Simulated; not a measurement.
# How long does r²SCAN take for CH3BMgSi?

CH3BMgSi has 7 atoms, and is taken here as neutral and with spin multiplicity 1. A run at the r²SCAN-D4/def2-SVP level (79 basis functions) needed 4.5 s, on 1 thread of an Intel Xeon at 2.5 GHz (Skylake/Cascade Lake).

Neighbour distances include: Mg–Si 2.65 Å, B–Si 1.88 Å, Mg–C 2.66 Å, Mg–B 2.49 Å. Single points, run with an electronic-structure code. Each one ran with 1 thread of an Intel Xeon at 2.5 GHz (Skylake/Cascade Lake).
- r²SCAN-D4 (def2-SVP, 79 functions; no search from other starts): 4.5 s; energy −553.79825 hartree
- HF (STO-3G, 31 functions): 0.95 s; energy −545.93253 hartree

No ratio is drawn from the two times, since the runs differ in settings.

The r²SCAN-D4/def2-SVP run was launched with `dft run input.yaml --threads 1 --pin off --max-ram 2610MiB --events-out events.jsonl --progress --plain --runs-dir runs`.

Times are wall-clock times, each measured once on a host shared with other jobs, which makes it rough. The program was a development build of December 2026, and later builds may differ in speed. Unless noted, its times include a search for a lower state from other starts. The results hold for the settings shown, and need not be converged.
